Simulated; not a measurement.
The cost of calculations on SiNH2F

SiNH2F (SMILES F.[NH+]#[Si-]) has 5 atoms, and is taken here as neutral and with spin multiplicity 1. A run at the r²SCAN-D4/def2-SVP level (56 basis functions) needed 0.80 s, on 1 thread of an Intel Xeon Platinum 8488C (Sapphire Rapids). Every run below took under ten seconds.

Neighbour distances: Si–N 1.61 Å, F–H 1.00 Å, N–H 1.00 Å. No bond of normal length joins HF and SiNH, which come within 1.48 Å. Single points, run with an electronic-structure code. Hardware for each run: 1 thread of an Intel Xeon Platinum 8488C (Sapphire Rapids).

Method     Basis                    Energy (hartree)  Wall time  Notes
r²SCAN-D4  def2-SVP (56 functions)  −444.93674        0.80 s     no search from other starts
HF         STO-3G (21 functions)    −438.41923        0.12 s

No cost ratio is given, since the runs differ in settings.

The r²SCAN-D4/def2-SVP run was launched with:
    dft run input.yaml --threads 1 --pin off --max-ram 2610MiB --events-out events.jsonl --progress --plain --runs-dir runs

Each time is the wall time of a single run on a host shared with other jobs, which makes it rough. The times of the program are those of a development build of December 2026. Unless noted, its times include a search for a lower state from other starts. Results belong to these settings; their convergence is not shown here.
